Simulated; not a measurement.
# Timings for C2H10ClNOSi2: HF and B3LYP

C2H10ClNOSi2 has 17 atoms, and is taken here as neutral and with spin multiplicity 1. A geometry optimisation at the B3LYP/STO-3G level (57 basis functions) needed 83 s, on 1 thread of an Arm Neoverse V2. Every run below took under five minutes.

Neighbour distances at the start include: Si–Cl 2.13 Å, Si–O 1.68 Å, Si–N 1.82 Å, C–N 1.47 Å. Geometry optimisation, computed with an electronic-structure code. Settings: STO-3G (57 functions). B3LYP took 83 s on 1 thread of an Arm Neoverse V2. Result: energy −1237.06746 hartree, dipole 2.93 D.

Neighbour distances at the start include: Si–Cl 2.13 Å, Si–O 1.68 Å, Si–N 1.82 Å, C–N 1.47 Å. Geometry optimisation, run with an electronic-structure code. Settings: STO-3G (57 functions). HF took 54 s on 1 thread of an Arm Neoverse V2. Result: energy −1234.15026 hartree, dipole 3.58 D.

The B3LYP run was launched with `dft run input.yaml --threads 1 --pin off --max-ram 2048MiB --backend cpu --events-out ev --progress --plain --runs-dir out`.

Each time is the wall time of a single run on a shared host, where other jobs can slow it. The program was a development build of December 2026, and later builds may differ in speed. Unless noted, its times include a search for a lower state from other starts. The results hold for the settings shown, and need not be converged.
